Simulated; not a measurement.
# WF6: results and run times by method

WF6 has 7 atoms, and is taken here as neutral and with spin multiplicity 3, which need not be its ground state. A run at the PBE0-D4/def2-TZVP level (226 basis functions) finished in 36 s, on 2 threads of an AMD EPYC 7R13 (Zen 3). Every run below took under a minute.

Neighbour distances: W–F 1.86 Å. Single points, run with an electronic-structure code. Settings: def2-TZVP (226 functions); unrestricted; no search from other starts; core potential. Hardware for each run: 2 threads of an AMD EPYC 7R13 (Zen 3).

| Method | Energy (hartree) | Wall time | Notes |
| --- | --- | --- | --- |
| PBE-D4 | −666.04403 | 24 s | started from an earlier run |
| r²SCAN-D4 | −666.34998 | 34 s | started from an earlier run |
| PBE0-D4 | −665.93654 | 36 s |  |

No ratio to PBE-D4 is drawn for r²SCAN-D4 or PBE0-D4, because of different settings or a start from an earlier run.

The PBE0-D4 run was launched with `dft run in.yaml --threads 2 --pin off --events-out ev --progress --plain --max-ram 32768MiB --backend cpu`.

Each time is the wall time of a single run on a shared host, where other jobs can slow it. The times of the program are those of a development build of December 2026. Results belong to these settings; their convergence is not shown here.
